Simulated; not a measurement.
# What HF and r²SCAN cost for C2H5ClZn

C2H5ClZn has 9 atoms, and is taken here as neutral and with spin multiplicity 1. A run at the r²SCAN-D4/def2-SVP level (102 basis functions) took 1.5 s, on 2 threads of an Intel Xeon at 2.7 GHz. Every run below took under ten seconds.

Neighbour distances: C–Cl 1.79 Å, C–C 1.51 Å, C–H 1.09 to 1.10 Å. No bond of normal length joins C2H5Cl and Zn, which come within 2.72 Å. Single points, run with an electronic-structure code. Hardware for each run: 2 threads of an Intel Xeon at 2.7 GHz.
- r²SCAN-D4 (def2-SVP, 102 functions; no search from other starts): 1.5 s; energy −2318.24402 hartree
- HF (STO-3G, 42 functions): 4.8 s; energy −2289.47951 hartree

No cost ratio is given, since the runs differ in settings.

The r²SCAN-D4/def2-SVP run was launched with `dft run input.yaml --threads 2 --pin off --max-ram 4350MiB --events-out events.jsonl --progress --plain --runs-dir runs`.

Each time is the wall time of a single run on a host shared with other jobs, which makes it rough. The times of the program are those of a development build of December 2026. Unless noted, its times include a search for a lower state from other starts. Results belong to these settings; their convergence is not shown here.
